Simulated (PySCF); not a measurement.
# How long does PBE0 take for C5H4F2?

C5H4F2 (SMILES CC(F)=C1C=C1F) has 11 atoms, and is taken here as neutral and with spin multiplicity 1. A TDDFT calculation at the PBE0/def2-SVPD level (178 basis functions) took 29 s in PySCF, on 1 thread of an Arm Neoverse N1. Every run below took under a minute.

Neighbour distances: C–F 1.31 to 1.37 Å, C–C 1.31 to 1.49 Å, C–H 1.06 to 1.09 Å. TDDFT calculations with polarisability, run with PySCF 2.14.0 (with in-house routines). Settings: def2-SVPD (178 functions); density fitting. Each run used 1 thread of an Arm Neoverse N1.

| Method | Lowest singlet excitation (eV) | HOMO–LUMO gap (eV) | Wall time | Notes |
| --- | --- | --- | --- | --- |
| PW91 | 3.76 | 3.35 | 31 s | 3 singlets |
| PBE0 | 4.41 | 5.54 | 29 s | 6 singlets and 2 triplets |

No ratio is drawn from the two times, since the runs differ in settings.

Times are wall-clock times, each measured once on a host shared with other jobs, which makes it rough. The results hold for the settings shown, and need not be converged.
